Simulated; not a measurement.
# C5H11BSi at 3 levels of theory: results, times and hardware

C5H11BSi (SMILES CC#CB(C)C[SiH3]) has 18 atoms, and is taken here as neutral and with spin multiplicity 1. A run at the CCSD(T)/def2-SVP level (157 basis functions) finished in 38 s, on 4 threads of an Arm Neoverse V1. Every run below took under a minute.

Neighbour distances include: Si–C 1.90 Å, C–C 1.22 to 1.46 Å, B–C 1.53 to 1.58 Å, Si–H 1.49 Å. Single points, run with an electronic-structure code. Hardware for each run: 4 threads of an Arm Neoverse V1.

| Method | Basis | Energy (hartree) | Correlation energy (hartree) | Wall time | Notes |
| --- | --- | --- | --- | --- | --- |
| MP2 | def2-TZVPP (382 functions) | −510.47893 | −1.04916 | 11 s | 11 frozen orbitals |
| CCSD(T) | def2-SVP (157 functions) | −510.06334 | −0.97484 | 38 s | 11 frozen orbitals |

No cost ratio is given, since the runs differ in settings.

Another geometry was used too. Neighbour distances include: Si–C 1.91 Å, C–C 1.21 to 1.45 Å, B–C 1.51 to 1.58 Å, Si–H 1.46 to 1.47 Å. Single point, computed with an electronic-structure code. Settings: def2-SVP (157 functions); no search from other starts. r²SCAN-D4 took 2.1 s on 4 threads of an Arm Neoverse V1. Result: energy −511.03754 hartree.

The CCSD(T)/def2-SVP run was launched with `dft run input.yaml --threads 4 --pin off --max-ram 7830MiB --events-out events.jsonl --progress --plain --runs-dir runs`.

Each time is the wall time of a single run on a host shared with other jobs, which makes it rough. The program was a development build of December 2026, and later builds may differ in speed. Unless noted, its times include a search for a lower state from other starts. Results belong to these settings; their convergence is not shown here.
